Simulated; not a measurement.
# What r²SCAN and CCSD(T) cost for C5H5ClO

C5H5ClO (SMILES OC1=CC=C(Cl)C1) has 12 atoms, and is taken here as neutral and with spin multiplicity 1. A run at the CCSD(T)/def2-SVP level (127 basis functions) finished in 43 s, on 2 threads of an Intel Xeon at 2.5 GHz (Skylake/Cascade Lake).

Neighbour distances include: C–Cl 1.72 Å, C–O 1.35 Å, C–C 1.36 to 1.51 Å, O–H 0.97 Å. Single points, run with an electronic-structure code. Each run used 2 threads of an Intel Xeon at 2.5 GHz (Skylake/Cascade Lake).

| Method | Basis | Energy (hartree) | Correlation energy (hartree) | Wall time | Notes |
| --- | --- | --- | --- | --- | --- |
| MP2 | def2-TZVPP (298 functions) | −727.90200 | −1.22130 | 30 s | 11 frozen orbitals |
| CCSD(T) | def2-SVP (127 functions) | −727.27809 | −1.06095 | 43 s | 11 frozen orbitals |

No cost ratio is given, since the runs differ in settings.

Another geometry was used too. Neighbour distances include: C–Cl 1.71 Å, C–O 1.35 Å, C–C 1.34 to 1.50 Å, O–H 0.96 Å. Single point, run with an electronic-structure code. Settings: def2-SVP (127 functions); no search from other starts. r²SCAN-D4 took 4.5 s on 2 threads of an Intel Xeon at 2.5 GHz (Skylake/Cascade Lake). Result: energy −728.40168 hartree, HOMO–LUMO gap 3.53 eV.

The CCSD(T)/def2-SVP run was launched with `dft run input.yaml --threads 2 --pin off --max-ram 5220MiB --events-out events.jsonl --progress --plain --runs-dir runs`.

Each time is the wall time of a single run on a shared host, where other jobs can slow it. The times of the program are those of a development build of December 2026. Unless noted, its times include a search for a lower state from other starts. The results hold for the settings shown, and need not be converged.
